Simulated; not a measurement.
# C2H6N2O at 11 levels of theory: results, times and hardware

C2H6N2O (SMILES N=C(O)CN) has 11 atoms, and is taken here as neutral and with spin multiplicity 1. A run at the CCSD(T)/def2-TZVPP level (239 basis functions) took 31 s, on 4 threads of an Intel Xeon 6975P-C (Granite Rapids). Every run below took under a minute.

Neighbour distances include: C–O 1.35 Å, C–N 1.26 to 1.45 Å, C–C 1.51 Å, O–H 0.97 Å. Single points, computed with an electronic-structure code. Each run used 4 threads of an Intel Xeon 6975P-C (Granite Rapids).

| Method | Basis | Energy (hartree) | Correlation energy (hartree) | HOMO–LUMO gap (eV) | Dipole (D) | Wall time | Notes |
| --- | --- | --- | --- | --- | --- | --- | --- |
| BLYP-D4 | def2-TZVPP (239 functions) | −264.58985 | – | 4.91 | – | 0.95 s |  |
| revPBE-D4 | def2-TZVPP (239 functions) | −264.60179 | – | 4.96 | – | 1.3 s |  |
| B97M-V | def2-TZVPP (239 functions) | −264.61510 | – | 5.72 | – | 3.8 s |  |
| r²SCAN-D4 | def2-TZVPP (239 functions) | −264.51326 | – | 5.50 | 0.41 | 1.9 s | also forces |
| HSE06-D4 | def2-TZVPP (239 functions) | −264.34812 | – | 6.69 | – | 2.1 s |  |
| PBE0-D4 | def2-TZVPP (239 functions) | −264.36201 | – | 7.48 | – | 1.6 s |  |
| ωB97X-V | def2-TZVPP (239 functions) | −264.57291 | – | 12.11 | – | 4.4 s |  |
| PBE-QIDH | def2-TZVPP (239 functions) | −264.31679 | – | – | – | 3.1 s | 5 frozen orbitals |
| MP2 | def2-QZVPP (465 functions) | −264.16101 | −1.05437 | – | – | 11 s | 5 frozen orbitals |
| RPA@PBE | def2-TZVPP (239 functions) | −264.59142 | −1.55110 | – | – | 2.4 s | 5 frozen orbitals |
| CCSD(T) | def2-TZVPP (239 functions) | −264.14639 | −1.05206 | – | – | 31 s | 5 frozen orbitals |

With matching settings and hardware, PBE-QIDH/def2-TZVPP took about 2.4 times as long as revPBE-D4/def2-TZVPP, RPA@PBE/def2-TZVPP about 1.9 times and CCSD(T)/def2-TZVPP about 24 times. No ratio to revPBE-D4/def2-TZVPP is drawn for r²SCAN-D4/def2-TZVPP or MP2/def2-QZVPP, since the runs differ in settings.

The CCSD(T)/def2-TZVPP run was launched with `dft run in.yaml --threads 4 --pin off --events-out ev --progress --plain --max-ram 10444MiB`.

Times are wall-clock times, each measured once on a host shared with other jobs, which makes it rough. The times of the program are those of a development build of December 2026. Unless noted, its times include a search for a lower state from other starts. Results belong to these settings; their convergence is not shown here.
